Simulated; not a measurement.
# GeH2SO: results and run times by method

GeH2SO has 5 atoms, and is taken here with a charge of −1 and with spin multiplicity 2. A run at the r²SCAN-D4/def2-SVPD level (104 basis functions) finished in 2.7 s, on 2 threads of an Intel Xeon Platinum 8259CL (Cascade Lake). Every run below took under ten seconds.

Neighbour distances: Ge–O 1.62 Å, S–H 1.32 Å. No bond of normal length joins GeO, HS and H, which come within 2.23 Å. Single points, computed with an electronic-structure code. Settings: unrestricted. Each run used 2 threads of an Intel Xeon Platinum 8259CL (Cascade Lake).
- r²SCAN-D4 (def2-SVPD, 104 functions; no search from other starts): 2.7 s; energy −2551.12222 hartree
- HF (STO-3G, 34 functions): 1.5 s; energy −2519.62189 hartree

No ratio is drawn from the two times, since the runs differ in settings. ⟨S²⟩ of the unrestricted determinant reaches 1.36, against 0.75 for a pure spin state.

The r²SCAN-D4/def2-SVPD run was launched with `dft run input.yaml --threads 2 --pin off --max-ram 4350MiB --events-out events.jsonl --progress --plain --runs-dir runs`.

Each time is the wall time of a single run on a host shared with other jobs, which makes it rough. The program was a development build of December 2026, and later builds may differ in speed. Unless noted, its times include a search for a lower state from other starts. Results belong to these settings; their convergence is not shown here.
